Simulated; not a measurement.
The cost of calculations on HfH2OF4

HfH2OF4 has 8 atoms, and is taken here as neutral and with spin multiplicity 1. A run at the CCSD(T)/def2-TZVPP level (239 basis functions) finished in 4.1 min, on 8 threads of an Intel Xeon at 2.5 GHz.

Neighbour distances include: Hf–F 1.90 to 2.38 Å, Hf–O 2.01 Å, Hf–H 2.42 Å, F–H 0.97 Å. Single points, run with an electronic-structure code. Settings: core potential. Each one ran with 8 threads of an Intel Xeon at 2.5 GHz.

Method     Basis                       Energy (hartree)  Correlation energy (hartree)  HOMO–LUMO gap (eV)  Wall time  Notes
LDA        def2-TZVPP (239 functions)  −521.21233        –                             –                   4.7 s
PBE-D4     def2-TZVPP (239 functions)  −523.96655        –                             –                   5.5 s
B97M-V     def2-TZVPP (239 functions)  −524.23301        –                             –                   11 s
r²SCAN-D4  def2-TZVPP (239 functions)  −524.22689        –                             –                   7.5 s
B3LYP-D4   def2-TZVPP (239 functions)  −524.42351        –                             –                   7.5 s
PBE0-D4    def2-TZVPP (239 functions)  −523.92207        –                             9.87                7.5 s
ωB97M-V    def2-TZVPP (239 functions)  −524.20140        –                             –                   13 s
PBE-QIDH   def2-TZVPP (239 functions)  −523.78848        –                             –                   14 s       5 frozen orbitals
MP2        def2-QZVPP (426 functions)  −523.61514        −1.76114                      –                   31 s       5 frozen orbitals
RPA@PBE    def2-TZVPP (239 functions)  −524.08314        −2.35266                      –                   9.5 s      5 frozen orbitals
CCSD(T)    def2-TZVPP (239 functions)  −523.46849        −1.63712                      –                   4.1 min    5 frozen orbitals

With matching settings and hardware, ωB97M-V/def2-TZVPP took about 1.1 times as long as B97M-V/def2-TZVPP, RPA@PBE/def2-TZVPP about 0.86 times and CCSD(T)/def2-TZVPP about 22 times. A ratio under one can come from fewer iterations or a quieter host. No ratio to B97M-V/def2-TZVPP is drawn for the other higher levels, because of different settings or possibly different loads on the hosts.

The CCSD(T)/def2-TZVPP run was launched with:
    dft run in.yaml --threads 8 --pin off --events-out ev --progress --plain --max-ram 19148MiB

Times are wall-clock times, each measured once on a shared host, where other jobs can slow it. The program was a development build of December 2026, and later builds may differ in speed. Unless noted, its times include a search for a lower state from other starts. The results hold for the settings shown, and need not be converged.
